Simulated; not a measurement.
How long does CCSD(T) take for C3H3Ga?

C3H3Ga has 7 atoms, and is taken here as neutral and with spin multiplicity 1. A run at the CCSD(T)/def2-TZVPP level (183 basis functions) took 71 s, on 2 threads of an Intel Xeon Platinum 8259CL (Cascade Lake).

Neighbour distances: Ga–C 2.00 Å, C–C 1.22 to 1.45 Å, C–H 1.09 Å. Single points, run with an electronic-structure code. Settings: def2-TZVPP (183 functions). Each run used 2 threads of an Intel Xeon Platinum 8259CL (Cascade Lake).

Method     Energy (hartree)  Correlation energy (hartree)  HOMO–LUMO gap (eV)  Wall time  Notes
PBE-D4     −2040.51556       –                             –                   3.1 s
r²SCAN-D4  −2040.87086       –                             –                   5.5 s
B3LYP-D4   −2041.02548       –                             –                   4.2 s
PBE0-D4    −2040.56032       –                             4.95                4.3 s
ωB97M-V    −2040.80574       –                             –                   12 s
CCSD(T)    −2039.30754       −0.71731                      –                   71 s       12 frozen orbitals

On like hardware and at like settings, r²SCAN-D4 took about 1.8 times as long as PBE-D4, ωB97M-V about 3.7 times and CCSD(T) about 23 times.

The CCSD(T) run was launched with:
    dft run in.yaml --threads 2 --pin off --events-out ev --progress --plain --max-ram 4352MiB

Each time is the wall time of a single run on a shared host, where other jobs can slow it. The times of the program are those of a development build of December 2026. Unless noted, its times include a search for a lower state from other starts. Results belong to these settings; their convergence is not shown here.
